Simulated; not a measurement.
# CH2GeTeZn at 4 levels of theory: results, times and hardware

CH2GeTeZn has 6 atoms, and is taken here as neutral and with spin multiplicity 1. A run at the CCSD(T)/def2-SVP level (113 basis functions) needed 52 s, on 2 threads of an Intel Xeon at 2.5 GHz (Skylake/Cascade Lake).

Neighbour distances include: Ge–Te 2.57 Å, Zn–Ge 2.67 Å, C–Te 2.19 Å, Ge–C 2.01 Å. Single points, computed with an electronic-structure code. Settings: core potential. Each one ran with 2 threads of an Intel Xeon at 2.5 GHz (Skylake/Cascade Lake).

| Method | Basis | Energy (hartree) | Correlation energy (hartree) | HOMO–LUMO gap (eV) | Dipole (D) | Wall time | Notes |
| --- | --- | --- | --- | --- | --- | --- | --- |
| PBE0 | def2-TZVPD (219 functions) | −4163.20826 | – | 3.04 | 2.49 | 25 s | also forces |
| MP2 | def2-TZVPP (221 functions) | −4160.90993 | −1.70637 | – | – | 40 s | 19 frozen orbitals |
| CCSD(T) | def2-SVP (113 functions) | −4159.50135 | −0.86363 | – | – | 52 s | 19 frozen orbitals |

No ratio to PBE0/def2-TZVPD is drawn for MP2/def2-TZVPP or CCSD(T)/def2-SVP, since the runs differ in settings.

Another geometry was used too. Neighbour distances include: Ge–Te 2.55 Å, Zn–Ge 2.44 Å, C–Te 2.17 Å, Ge–C 1.98 Å. Single point, computed with an electronic-structure code. Settings: def2-SVP (113 functions); no search from other starts; core potential. r²SCAN-D4 took 5.1 s on 2 threads of an Intel Xeon at 2.5 GHz (Skylake/Cascade Lake). Result: energy −4163.23340 hartree.

The CCSD(T)/def2-SVP run was launched with `dft run input.yaml --threads 2 --pin off --max-ram 4350MiB --events-out events.jsonl --progress --plain --runs-dir runs`.

Each time is the wall time of a single run on a shared host, where other jobs can slow it. The times of the program are those of a development build of December 2026. Unless noted, its times include a search for a lower state from other starts. Results belong to these settings; their convergence is not shown here.
